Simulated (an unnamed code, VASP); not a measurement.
# Timings for C19O: PBE and r²SCAN

The system is a slab of composition C19O. A run at the r²SCAN level (20 atoms, 9×9×1 k mesh) took 34 min in VASP, with 1 MPI rank on an Intel Xeon Platinum 8488C (Sapphire Rapids).

Starting cell: 20 atoms, edges of 7.398, 7.398 and 13.000 Å, angles of 90°, 90° and 120°. Relaxation of the atoms, computed with the unnamed code. Settings: plane waves to 420 eV with PAW; a 2×2×1 k mesh; no spin polarisation. PBE result: gap 0.22 eV.

Another structure of this composition: 20 atoms, edges of 4.254, 4.254 and 27.190 Å, angles of 90°, 90° and 120°. Single point with forces and stress, run with VASP 6.6.1. Settings: plane waves to 520 eV with PAW (C, O); a 9×9×1 k mesh; no spin polarisation. r²SCAN took 34 min with 1 MPI rank on an Intel Xeon Platinum 8488C (Sapphire Rapids). Result: no gap, largest force 1.064 eV/Å.

The forces show that the atoms are well away from equilibrium. The time of r²SCAN includes a first step with PBE, which took 5.7 min.

Each step of the r²SCAN run was launched with `mpirun -np 1 vasp_std > vasp.out`.

Each time is the wall time of a single run on a shared host, where other jobs can slow it. The unnamed code was a development build of December 2026. Gaps lie between the cell's highest filled and lowest empty level on the k mesh. Results belong to these settings; their convergence is not shown here.
